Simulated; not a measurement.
# What PBE and CCSD(T) cost for C3H9NbS4

C3H9NbS4 has 17 atoms, and is taken here as neutral and with spin multiplicity 1. A run at the CCSD(T)/def2-SVP level (190 basis functions) took 2.9 min, on 4 threads of an Arm Neoverse V2, building on an earlier run. Every run below took under five minutes.

Neighbour distances: Nb–S 2.16 to 2.35 Å, C–S 1.84 Å, C–H 1.10 Å. Single points, run with an electronic-structure code. Settings: no search from other starts. Each one ran with 4 threads of an Arm Neoverse V2.

| Method | Basis | Energy (hartree) | Correlation energy (hartree) | HOMO–LUMO gap (eV) | Dipole (D) | Wall time | Notes |
| --- | --- | --- | --- | --- | --- | --- | --- |
| PBE-D4 | def2-TZVP (335 functions) | −1768.97329 | – | 2.70 | 1.06 | 7.0 s | core potential; started from an earlier run; also forces |
| r²SCAN-D4 | def2-TZVP (335 functions) | −1769.63293 | – | 2.99 | – | 14 s | core potential; started from an earlier run |
| HF | STO-3G (87 functions) | −5406.41221 | – | 11.38 | – | 0.80 s |  |
| BHLYP-D4 | def2-TZVP (335 functions) | −1769.57324 | – | 6.30 | – | 14 s | core potential; started from an earlier run |
| PBE0-D4 | def2-TZVP (335 functions) | −1769.06677 | – | 4.46 | – | 13 s | core potential; started from an earlier run |
| r²SCAN0-D4 | def2-TZVP (335 functions) | −1769.54111 | – | 4.66 | – | 19 s | core potential; started from an earlier run |
| PBE0-DH | def2-mTZVP (205 functions) | −1768.83202 | – | – | – | 9.0 s | 23 frozen orbitals; core potential |
| MP2 | def2-TZVP (335 functions) | −1767.21495 | −1.64649 | – | – | 13 s | 23 frozen orbitals; core potential; started from an earlier run |
| RPA@PBE | def2-TZVP (335 functions) | −1768.04776 | −2.59740 | – | – | 18 s | 23 frozen orbitals; core potential; started from an earlier run |
| CCSD(T) | def2-SVP (190 functions) | −1766.30981 | −1.43748 | – | – | 2.9 min | 23 frozen orbitals; core potential; started from an earlier run |

No ratio to PBE-D4/def2-TZVP is drawn for the higher levels, since the runs differ in settings.

The CCSD(T)/def2-SVP run was launched with `dft run in.yaml --threads 4 --pin off --events-out ev --progress --plain --max-ram 4787MiB`.

Each time is the wall time of a single run on a shared host, where other jobs can slow it. The times of the program are those of a development build of December 2026. The results hold for the settings shown, and need not be converged.
